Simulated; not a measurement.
The cost of calculations on C50H32N10

C50H32N10 has 92 atoms, and is taken here with a charge of +1 and with spin multiplicity 2. A run at the PBE0-D4/def2-TZVP level (2052 basis functions) needed 45 s, on one NVIDIA H100 GPU and 11 threads of an AMD EPYC 7R13 (Zen 3). Every run below took under a minute.

Neighbour distances: C–N 1.33 to 1.35 Å, C–C 1.39 to 1.48 Å, C–H 1.10 to 1.11 Å. Single points, computed with an electronic-structure code. Settings: def2-TZVP (2052 functions); unrestricted; no search from other starts; density fitting. Each one ran with one NVIDIA H100 GPU and 11 threads of an AMD EPYC 7R13 (Zen 3).

Method   Energy (hartree)  Wall time  Notes
PBE-D4   −2469.88319       34 s       started from an earlier run
PBE0-D4  −2469.97486       45 s

No cost ratio is given, since the runs differ in settings.

The PBE0-D4 run was launched with:
    dft run in.yaml --threads 11 --pin off --events-out ev --progress --plain --max-ram 174080MiB --backend cuda --devices 0, --max-vram 75GiB

Times are wall-clock times, each measured once on a host shared with other jobs, which makes it rough. The program was a development build of December 2026, and later builds may differ in speed. The results hold for the settings shown, and need not be converged.
